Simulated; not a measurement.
# The cost of calculations on MgH2

The system is a periodic cell of composition MgH2. A run at the HSE06 level (24 atoms, 4×2×4 k mesh) took 56 s, on one NVIDIA H100 GPU and 4 threads of an AMD EPYC 7R13 (Zen 3). Every run below took under five minutes.

Cell: 24 atoms, space group Pbca, edges of 4.742, 9.294 and 4.869 Å, angles of 90°, 8.94 Å³ per atom. Single points with forces, stress and bands on a path, run with an electronic-structure code. Settings: no spin polarisation. Each run used one NVIDIA H100 GPU and 4 threads of an AMD EPYC 7R13 (Zen 3).

| Method | Basis | k mesh | Gap (eV) | Pressure (GPa) | Largest force (eV/Å) | Wall time |
| --- | --- | --- | --- | --- | --- | --- |
| PBE | PAW, 420 eV | 6×4×6 | 2.03 | 1.2 | 0.040 | 21 s |
| r²SCAN | PAW, 500 eV | 6×4×6 | 2.59 | 0.0 | 0.004 | 11 s |
| HSE06 | PAW, 420 eV | 4×2×4 | 2.96 | 0.1 | 0.027 | 56 s |
| PBE0 | PAW, 420 eV | 4×2×4 | 3.67 | 0.1 | 0.029 | 63 s |

No ratio to PBE is drawn for r²SCAN, HSE06 or PBE0, since the runs differ in settings. A busy host probably lengthened the runs of PBE and r²SCAN.

Starting cell: 24 atoms, space group Pbca, edges of 4.773, 9.332 and 4.899 Å, angles of 90°, 9.09 Å³ per atom. Relaxation of cell and atoms, computed with an electronic-structure code. Settings: plane waves to 500 eV with PAW; a 6×4×6 k mesh; no spin polarisation. r²SCAN took 43 s on one NVIDIA H100 GPU and 4 threads of an AMD EPYC 7R13 (Zen 3). Result: relaxed volume 8.94 Å³/atom, gap 2.59 eV.

A busy host probably lengthened the run of r²SCAN.

Times are wall-clock times, each measured once on a shared host, where other jobs can slow it. Other jobs may have used the GPU too. The times of the program are those of a development build of December 2026. Gaps are read on the k mesh, which can miss the band edges. The results hold for the settings shown, and need not be converged.
